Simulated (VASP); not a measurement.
How long does r²SCAN take for TlSi?

The system is a crystal of composition TlSi. A run at the r²SCAN level (4 atoms, 4×4×5 k mesh) took 1.9 min in VASP, with 1 MPI rank on an AMD EPYC 7R13 (Zen 3).

Cell: 4 atoms, space group P4/mmm, edges of 4.813, 4.813 and 4.119 Å, angles of 90°, 23.86 Å³ per atom. Single points with forces and stress, run with VASP 6.6.1. Settings: a 4×4×5 k mesh; no spin polarisation. Each one ran with 1 MPI rank on an AMD EPYC 7R13 (Zen 3).

Method  Basis                   Gap (eV)  Pressure (GPa)  Wall time
RPBE    PAW (Si, Tl_d), 500 eV  none      1.1             21 s
r²SCAN  PAW (Si, Tl_d), 550 eV  none      −1.1            1.9 min

No ratio is drawn from the two times, since the runs differ in settings. The time of r²SCAN includes a first step with PBE, which took 23 s. A busy host probably lengthened the runs of RPBE and r²SCAN.

Each step of the r²SCAN run was launched with:
    mpirun -np 1 vasp_std > vasp.out

Times are wall-clock times, each measured once on a host shared with other jobs, which makes it rough. Results belong to these settings; their convergence is not shown here.
